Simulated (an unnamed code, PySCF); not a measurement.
# C4H7ClO at 5 levels of theory: results, times and hardware

C4H7ClO (SMILES CC(=O)CCCl) has 13 atoms, and is taken here as neutral and with spin multiplicity 1. A run at the CCSD(T)/def2-SVP level (123 basis functions) finished in 18 s in the unnamed code, on 2 threads of an Intel Xeon at 2.7 GHz.

Neighbour distances: C–Cl 1.81 Å, C–O 1.21 Å, C–C 1.51 to 1.52 Å, C–H 1.10 Å. Single points, computed with the unnamed code. Each run used 2 threads of an Intel Xeon at 2.7 GHz.
- MP2 (def2-TZVPP, 295 functions; 10 frozen orbitals): 12 s; energy −691.11001 hartree, correlation energy −1.09110 hartree
- CCSD(T) (def2-SVP, 123 functions; 10 frozen orbitals): 18 s; energy −690.55079 hartree, correlation energy −0.95464 hartree

No ratio is drawn from the two times, since the runs differ in settings.

Another geometry was used too. Neighbour distances: C–Cl 1.79 Å, C–O 1.21 Å, C–C 1.51 to 1.52 Å, C–H 1.10 Å. Single points, computed with PySCF 2.14.0 (with in-house routines). Settings: ma-def2-TZVP (258 functions); density fitting. Each one ran with 1 thread of an Intel Xeon 6975P-C (Granite Rapids).
- BP86-D3(BJ): energy −692.22975 hartree, HOMO–LUMO gap 4.07 eV, dipole 2.65 D
- ωB97X-D3(BJ): energy −692.27681 hartree, HOMO–LUMO gap 10.99 eV, dipole 2.77 D

Another geometry was used too. Neighbour distances: C–Cl 1.78 Å, C–O 1.20 Å, C–C 1.51 to 1.52 Å, C–H 1.09 Å. Single point, computed with the unnamed code. Settings: def2-SVP (123 functions); no search from other starts. r²SCAN-D4 took 1.8 s on 2 threads of an Intel Xeon at 2.7 GHz. Result: energy −691.58506 hartree.

The CCSD(T)/def2-SVP run was launched with `dft run input.yaml --threads 2 --pin off --max-ram 4350MiB --events-out events.jsonl --progress --plain --runs-dir runs`.

Each time is the wall time of a single run on a shared host, where other jobs can slow it. The times of the unnamed code are those of a development build of December 2026. Unless noted, its times include a search for a lower state from other starts. Results belong to these settings; their convergence is not shown here.
